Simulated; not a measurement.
# Timings for KPt3: PBE, PBE0 and more

KPt3 has 4 atoms, and is taken here with a charge of +1 and with spin multiplicity 1. A run at the PBE0-D4/def2-TZVP level (153 basis functions) took 3.6 s, on 4 threads of an Arm Neoverse V2, building on an earlier run. Every run below took under ten seconds.

Neighbour distances: Pt–Pt 2.53 Å, K–Pt 3.17 Å. Single points, computed with an electronic-structure code. Settings: def2-TZVP (153 functions); no search from other starts; core potential; started from an earlier run. Each one ran with 4 threads of an Arm Neoverse V2.

| Method | Energy (hartree) | HOMO–LUMO gap (eV) | Wall time |
| --- | --- | --- | --- |
| PBE-D4 | −957.73146 | 0.15 | 2.5 s |
| r²SCAN-D4 | −957.91759 | 0.47 | 5.5 s |
| PBE0-D4 | −957.59405 | 2.51 | 3.6 s |

No ratio to PBE-D4 is drawn for r²SCAN-D4 or PBE0-D4, because of a start from an earlier run.

The PBE0-D4 run was launched with `dft run in.yaml --threads 4 --pin off --events-out ev --progress --plain --max-ram 3916MiB`.

Times are wall-clock times, each measured once on a shared host, where other jobs can slow it. The program was a development build of December 2026, and later builds may differ in speed. Results belong to these settings; their convergence is not shown here.
